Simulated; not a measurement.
# What PBE0 and CCSD(T) cost for C4H6Al

C4H6Al has 11 atoms, and is taken here with a charge of +1 and with spin multiplicity 1. A run at the CCSD(T)/def2-SVP level (104 basis functions) finished in 23 s, on 2 threads of an AMD EPYC (Zen 3). Every run below took under a minute.

Neighbour distances: Al–C 1.97 to 2.42 Å, C–C 1.31 to 1.53 Å, Al–H 1.56 Å, C–H 1.10 Å. Single points, run with an electronic-structure code. Hardware for each run: 2 threads of an AMD EPYC (Zen 3).
- PBE0 (def2-TZVPD, 245 functions; also forces): 23 s; energy −397.88498 hartree, HOMO–LUMO gap 6.48 eV
- MP2 (def2-TZVPP, 250 functions; 9 frozen orbitals): 20 s; energy −397.33133 hartree, correlation energy −0.69571 hartree
- CCSD(T) (def2-SVP, 104 functions; 9 frozen orbitals): 23 s; energy −397.02449 hartree, correlation energy −0.64809 hartree

No ratio to PBE0/def2-TZVPD is drawn for MP2/def2-TZVPP or CCSD(T)/def2-SVP, since the runs differ in settings.

The CCSD(T)/def2-SVP run was launched with `dft run input.yaml --threads 2 --pin off --max-ram 4350MiB --events-out events.jsonl --progress --plain --runs-dir runs`.

Times are wall-clock times, each measured once on a host shared with other jobs, which makes it rough. The program was a development build of December 2026, and later builds may differ in speed. Unless noted, its times include a search for a lower state from other starts. The results hold for the settings shown, and need not be converged.
